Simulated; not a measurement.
# Timings for CH3Se: PBE, CCSD(T) and more

CH3Se has 5 atoms, and is taken here with a charge of −1 and with spin multiplicity 1. A run at the CCSD(T)/def2-TZVPPD level (145 basis functions) finished in 23 s, on 2 threads of an Arm Neoverse V2. Every run below took under a minute.

Neighbour distances: C–Se 1.70 Å, Se–H 1.63 Å. Single points, run with an electronic-structure code. Settings: def2-TZVPPD (145 functions). Each run used 2 threads of an Arm Neoverse V2.

| Method | Energy (hartree) | Correlation energy (hartree) | HOMO–LUMO gap (eV) | Wall time | Notes |
| --- | --- | --- | --- | --- | --- |
| PBE-D4 | −2440.80755 | – | – | 1.7 s |  |
| r²SCAN-D4 | −2441.17278 | – | – | 2.9 s |  |
| B3LYP-D4 | −2441.24961 | – | – | 2.1 s |  |
| PBE0-D4 | −2440.86601 | – | 2.70 | 1.8 s |  |
| ωB97M-V | −2441.01928 | – | – | 7.0 s |  |
| CCSD(T) | −2439.68179 | −0.56643 | – | 23 s | 10 frozen orbitals |

With matching settings and hardware, r²SCAN-D4 took about 1.7 times as long as PBE-D4, ωB97M-V about 4.1 times and CCSD(T) about 13 times. The highest filled level lies above zero in at least one run, where the extra charge is then held only by the finite basis.

The CCSD(T) run was launched with `dft run in.yaml --threads 2 --pin off --events-out ev --progress --plain --max-ram 4352MiB`.

Each time is the wall time of a single run on a shared host, where other jobs can slow it. The program was a development build of December 2026, and later builds may differ in speed. Unless noted, its times include a search for a lower state from other starts. Results belong to these settings; their convergence is not shown here.
